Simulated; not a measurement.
The cost of calculations on BNH4OClF

BNH4OClF (SMILES [NH3+][B-](O)(F)Cl) has 9 atoms, and is taken here as neutral and with spin multiplicity 3, which need not be its ground state. A run at the PBE0/def2-TZVPD level (236 basis functions) finished in 43 s, on 1 thread of an Arm Neoverse V2. Every run below took under a minute.

Neighbour distances include: B–Cl 1.88 Å, B–F 1.38 Å, B–O 1.40 Å, B–N 1.63 Å. Single point, run with an electronic-structure code. Settings: def2-TZVPD (236 functions); unrestricted. PBE0 took 43 s on 1 thread of an Arm Neoverse V2. Result: energy −716.91575 hartree.

Another geometry was used too. Neighbour distances include: B–Cl 1.84 Å, B–F 1.36 Å, B–O 1.37 Å, B–N 1.76 Å. Single point, run with an electronic-structure code. Settings: def2-SVP (94 functions); unrestricted; no search from other starts. r²SCAN-D4 took 6.0 s on 1 thread of an Arm Neoverse V2. Result: energy −716.68240 hartree.

The PBE0/def2-TZVPD run was launched with:
    dft run input.yaml --threads 1 --pin off --max-ram 2610MiB --events-out events.jsonl --progress --plain --runs-dir runs

Each time is the wall time of a single run on a shared host, where other jobs can slow it. The program was a development build of December 2026, and later builds may differ in speed. Unless noted, its times include a search for a lower state from other starts. Results belong to these settings; their convergence is not shown here.
